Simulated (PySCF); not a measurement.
# The cost of calculations on C4H12O2P2

C4H12O2P2 (SMILES CPCP(C)(=O)CO) has 20 atoms, and is taken here as neutral and with spin multiplicity 1. An NMR calculation at the PBE0/pcSseg-1 level (210 basis functions) finished in 50 s in PySCF, on 1 thread of an Arm Neoverse V1. Every run below took under five minutes.

Neighbour distances include: P–O 1.51 Å, C–P 1.81 to 1.87 Å, C–O 1.40 Å, P–H 1.43 Å. TDDFT calculation with polarisability, computed with PySCF 2.14.0 (with in-house routines). Settings: def2-SVPD (270 functions); density fitting; continuum solvent, methanol. CAM-B3LYP (6 singlets) took 2.0 min on 1 thread of an Arm Neoverse V1. Result: lowest singlet excitation 6.44 eV, HOMO–LUMO gap 9.40 eV.

The geometry is the same as above. NMR calculation, computed with PySCF 2.14.0 (with in-house routines). Settings: pcSseg-1 (210 functions); density fitting; continuum solvent, tetrahydrofuran. PBE0 took 50 s on 1 thread of an Arm Neoverse V1. Result: mean C shielding 158.1 ppm, mean H shielding 29.08 ppm, HOMO–LUMO gap 7.65 eV.

Each time is the wall time of a single run on a host shared with other jobs, which makes it rough. The results hold for the settings shown, and need not be converged.
